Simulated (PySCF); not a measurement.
# Timings for TmOF: r²SCAN and ωB97X

TmOF has 3 atoms, and is taken here as neutral and with spin multiplicity 1. A run at the ωB97X level (61 basis functions) finished in 2.0 s in PySCF, on 2 threads of an Arm Neoverse V1, building on an earlier run. Every run below took under ten seconds.

Neighbour distances: Tm–F 2.00 Å, Tm–O 1.81 Å. Single points with forces, run with PySCF 2.14.0. Settings: Tm lcecp-1-SVP with ECP58, O def2-SVP, F def2-SVP (61 functions); density fitting; 12 f electrons in the core, outside the multiplicity; started from an earlier run. Each run used 2 threads of an Arm Neoverse V1.

| Method | Energy (hartree) | HOMO–LUMO gap (eV) | Dipole (D) | Wall time |
| --- | --- | --- | --- | --- |
| r²SCAN | −213.77942 | 2.65 | 7.35 | 2.2 s |
| ωB97X | −213.79268 | 8.15 | 7.96 | 2.0 s |

No cost ratio is given, because of a start from an earlier run.

The ωB97X run was launched with `OMP_NUM_THREADS=2 python run.py`.

Each time is the wall time of a single run on a shared host, where other jobs can slow it. The results hold for the settings shown, and need not be converged.
